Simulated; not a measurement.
# Timings for CH3BFGa: HF and r²SCAN

CH3BFGa (SMILES B[CH-][Ga+][F]) has 7 atoms, and is taken here as neutral and with spin multiplicity 1. A run at the r²SCAN-D4/def2-SVP level (89 basis functions) took 1.6 s, on 2 threads of an Arm Neoverse V1. Every run below took under ten seconds.

Neighbour distances include: Ga–F 1.79 Å, Ga–C 2.07 Å, B–C 1.43 Å, C–H 1.08 Å. Single points, run with an electronic-structure code. Hardware for each run: 2 threads of an Arm Neoverse V1.

| Method | Basis | Energy (hartree) | Wall time | Notes |
| --- | --- | --- | --- | --- |
| r²SCAN-D4 | def2-SVP (89 functions) | −2088.94586 | 1.6 s | no search from other starts |
| HF | STO-3G (36 functions) | −2062.30749 | 0.18 s |  |

No ratio is drawn from the two times, since the runs differ in settings.

The r²SCAN-D4/def2-SVP run was launched with `dft run input.yaml --threads 2 --pin off --max-ram 4350MiB --events-out events.jsonl --progress --plain --runs-dir runs`.

Times are wall-clock times, each measured once on a shared host, where other jobs can slow it. The program was a development build of December 2026, and later builds may differ in speed. Unless noted, its times include a search for a lower state from other starts. Results belong to these settings; their convergence is not shown here.
